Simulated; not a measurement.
# What HF and r²SCAN cost for CH3GeO

CH3GeO has 6 atoms, and is taken here with a charge of −1 and with spin multiplicity 1. A run at the r²SCAN-D4/def2-SVPD level (105 basis functions) needed 2.6 s, on 2 threads of an Intel Xeon at 2.5 GHz (Skylake/Cascade Lake).

Neighbour distances: Ge–O 1.86 Å, Ge–C 1.95 Å, C–O 1.42 Å, C–H 1.09 to 1.10 Å. No bond of normal length joins CH2GeO and H, which come within 1.96 Å. Single points, run with an electronic-structure code. Hardware for each run: 2 threads of an Intel Xeon at 2.5 GHz (Skylake/Cascade Lake).

| Method | Basis | Energy (hartree) | Wall time | Notes |
| --- | --- | --- | --- | --- |
| r²SCAN-D4 | def2-SVPD (105 functions) | −2191.70915 | 2.6 s | no search from other starts |
| HF | STO-3G (31 functions) | −2164.51011 | 0.41 s |  |

No ratio is drawn from the two times, since the runs differ in settings.

The r²SCAN-D4/def2-SVPD run was launched with `dft run input.yaml --threads 2 --pin off --max-ram 4350MiB --events-out events.jsonl --progress --plain --runs-dir runs`.

Each time is the wall time of a single run on a host shared with other jobs, which makes it rough. The program was a development build of December 2026, and later builds may differ in speed. Unless noted, its times include a search for a lower state from other starts. The results hold for the settings shown, and need not be converged.
